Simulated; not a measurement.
# BSi2H6OF at 8 levels of theory: results, times and hardware

BSi2H6OF (SMILES OB[SiH2][SiH2]F) has 11 atoms, and is taken here as neutral and with spin multiplicity 1. A run at the CCSD(T)/def2-TZVPP level (261 basis functions) needed 2.1 min, on 4 threads of an Arm Neoverse V2. Every run below took under five minutes.

Neighbour distances include: Si–Si 2.35 Å, Si–F 1.63 Å, B–Si 2.05 Å, B–O 1.34 Å. Single points, computed with an electronic-structure code. Each run used 4 threads of an Arm Neoverse V2.

| Method | Basis | Energy (hartree) | Correlation energy (hartree) | HOMO–LUMO gap (eV) | Dipole (D) | Wall time | Notes |
| --- | --- | --- | --- | --- | --- | --- | --- |
| PBE-D4 | def2-TZVPP (261 functions) | −782.18897 | – | 4.23 | 1.34 | 2.2 s | also forces |
| r²SCAN-D4 | def2-TZVPP (261 functions) | −782.55864 | – | 4.72 | 1.42 | 4.0 s | also forces |
| PBE0-D4 | def2-TZVPP (261 functions) | −782.25428 | – | 6.36 | – | 2.7 s |  |
| ωB97M-V | def2-TZVPP (261 functions) | −782.59254 | – | 10.37 | 1.54 | 10 s | also forces |
| ωB97X-V | def2-TZVPP (261 functions) | −782.55163 | – | 10.82 | – | 7.5 s |  |
| B2PLYP | def2-TZVPP (261 functions) | −782.33562 | – | – | – | 4.7 s | 13 frozen orbitals |
| MP2 | def2-QZVPP (491 functions) | −781.48209 | −0.90519 | – | – | 17 s | 13 frozen orbitals |
| CCSD(T) | def2-TZVPP (261 functions) | −781.46541 | −0.91613 | – | – | 2.1 min | 13 frozen orbitals |

At the same numerical settings on the same kind of machine, r²SCAN-D4/def2-TZVPP took about 1.9 times as long as PBE-D4/def2-TZVPP, and ωB97M-V/def2-TZVPP about 4.6 times. No ratio to PBE-D4/def2-TZVPP is drawn for the other higher levels, since the runs differ in settings.

The CCSD(T)/def2-TZVPP run was launched with `dft run in.yaml --threads 4 --pin off --events-out ev --progress --plain --max-ram 10444MiB`.

Times are wall-clock times, each measured once on a host shared with other jobs, which makes it rough. The times of the program are those of a development build of December 2026. Unless noted, its times include a search for a lower state from other starts. The results hold for the settings shown, and need not be converged.
